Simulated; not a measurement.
MnSi96C95: results and run times by method

The system is a supercell of composition MnSi96C95. A run at the HSE06 level (192 atoms, 1×1×1 shifted k mesh) finished in 3.4 min, on one NVIDIA GB200 GPU and 8 threads of an Arm Neoverse V2.

Cell: 192 atoms, edges of 12.312, 15.994 and 10.076 Å, angles of 90°, 10.33 Å³ per atom. Single point with forces, populations and analysis of states, computed with an electronic-structure code. Settings: plane waves to 420 eV with PAW; a 1×1×1 shifted k mesh; spin-polarised; symmetry off. HSE06 took 3.4 min on one NVIDIA GB200 GPU and 8 threads of an Arm Neoverse V2. Result: largest force 0.377 eV/Å.

At one k point in this cell, the results of HSE06 may be off.

Starting cell: 192 atoms, edges of 12.312, 15.994 and 10.076 Å, angles of 90°, 10.33 Å³ per atom. Its atoms' positions may differ from those above. Relaxation of the atoms, run with an electronic-structure code. Further output: populations. Settings: plane waves to 420 eV with PAW; a 1×1×1 shifted k mesh; spin-polarised; symmetry off. PBEsol took 24 s on one NVIDIA GB200 GPU and 8 threads of an Arm Neoverse V2. Result: gap 0.38 eV, net moment 1.00 μB.

The HSE06 run was launched with:
    dft run in.yaml --threads 8 --pin off --max-ram 118750MiB --runs-dir r --events-out ev --progress --plain --backend cuda --devices 0, --max-vram 170GiB

Each time is the wall time of a single run on a host shared with other jobs, which makes it rough. Other jobs may have used the GPU too. The times of the program are those of a development build of December 2026. With spin, its times can include a search for a lower state. Gaps lie between the cell's highest filled and lowest empty level on the k mesh. Results belong to these settings; their convergence is not shown here.
